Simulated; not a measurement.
# How long does r²SCAN take for AlSiNH3F?

AlSiNH3F has 7 atoms, and is taken here as neutral and with spin multiplicity 1. A run at the r²SCAN-D4/def2-SVP level (79 basis functions) took 3.6 s, on 1 thread of an AMD EPYC (Zen 3).

Neighbour distances: Al–F 1.66 Å, Si–N 1.61 Å, Al–N 1.77 Å, Al–H 1.52 Å. No bond of normal length joins AlSiNHF, H and H, which come within 0.82 Å. Single points, run with an electronic-structure code. Hardware for each run: 1 thread of an AMD EPYC (Zen 3).

| Method | Basis | Energy (hartree) | HOMO–LUMO gap (eV) | Wall time | Notes |
| --- | --- | --- | --- | --- | --- |
| r²SCAN-D4 | def2-SVP (79 functions) | −687.95283 | 4.57 | 3.6 s | no search from other starts |
| HF | STO-3G (31 functions) | −678.10270 | – | 0.49 s |  |

No ratio is drawn from the two times, since the runs differ in settings.

The r²SCAN-D4/def2-SVP run was launched with `dft run input.yaml --threads 1 --pin off --max-ram 2610MiB --events-out events.jsonl --progress --plain --runs-dir runs`.

Times are wall-clock times, each measured once on a host shared with other jobs, which makes it rough. The times of the program are those of a development build of December 2026. Unless noted, its times include a search for a lower state from other starts. Results belong to these settings; their convergence is not shown here.
